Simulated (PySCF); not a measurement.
TiHBr3: results and run times by method

TiHBr3 has 5 atoms, and is taken here as neutral and with spin multiplicity 1. A run at the PBE-QIDH/def2-TZVPP level (222 basis functions) needed 18 s in PySCF, on 2 threads of an Intel Xeon Platinum 8488C (Sapphire Rapids).

Neighbour distances: Ti–Br 2.31 Å, Ti–H 1.66 Å. Single points, run with PySCF 2.14.0. Settings: def2-TZVPP (222 functions); density fitting. Hardware for each run: 2 threads of an Intel Xeon Platinum 8488C (Sapphire Rapids).

Method     Energy (hartree)  HOMO–LUMO gap (eV)  Dipole (D)  Wall time  Notes
PBE-D4     −8571.35670       3.22                0.55        22 s
SVWN5      −8560.07327       3.14                0.52        17 s
r²SCAN-D4  −8572.65949       3.58                0.46        29 s
B3LYP-D4   −8572.83241       4.87                0.36        16 s
PBE0-D4    −8571.62453       5.36                0.31        16 s
ωB97M-V    −8572.21519       9.60                0.15        70 s
PBE-QIDH   −8570.45531       –                   –           18 s       47 frozen orbitals

With matching settings and hardware, r²SCAN-D4 took about 1.3 times as long as PBE-D4, ωB97M-V about 3.1 times and PBE-QIDH about 0.81 times. A ratio under one can come from fewer iterations or a quieter host.

The PBE-QIDH run was launched with:
    python input.py

Each time is the wall time of a single run on a shared host, where other jobs can slow it. Results belong to these settings; their convergence is not shown here.
